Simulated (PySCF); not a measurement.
The cost of calculations on C3H8FNSi

C3H8FNSi (SMILES FCCC=N[SiH3]) has 14 atoms, and is taken here as neutral and with spin multiplicity 1. An NMR calculation at the B3LYP/pcSseg-1 level (149 basis functions) needed 13 s in PySCF, on 1 thread of an Arm Neoverse V2. Every run below took under a minute.

Neighbour distances include: Si–N 1.74 Å, C–F 1.37 Å, C–N 1.26 Å, C–C 1.51 to 1.52 Å. NMR calculations, computed with PySCF 2.14.0 (with in-house routines). Settings: pcSseg-1 (149 functions); density fitting.

Method  Mean C shielding (ppm)  Mean H shielding (ppm)  HOMO–LUMO gap (eV)  Wall time  Hardware
BP86    76.0                    26.44                   3.66                17 s       1 thread, Arm Neoverse V2
PBE     76.3                    26.36                   3.63                17 s       1 thread, Arm Neoverse V2
B3LYP   75.9                    26.72                   5.64                13 s       1 thread, Arm Neoverse V2
PBE0    81.9                    26.57                   6.10                14 s       1 thread, Arm Neoverse V1

With matching settings and hardware, B3LYP took about 0.74 times as long as PBE. A ratio under one can come from fewer iterations or a quieter host. No ratio to PBE is drawn for PBE0, since the runs differ in hardware.

Each time is the wall time of a single run on a shared host, where other jobs can slow it. The results hold for the settings shown, and need not be converged.
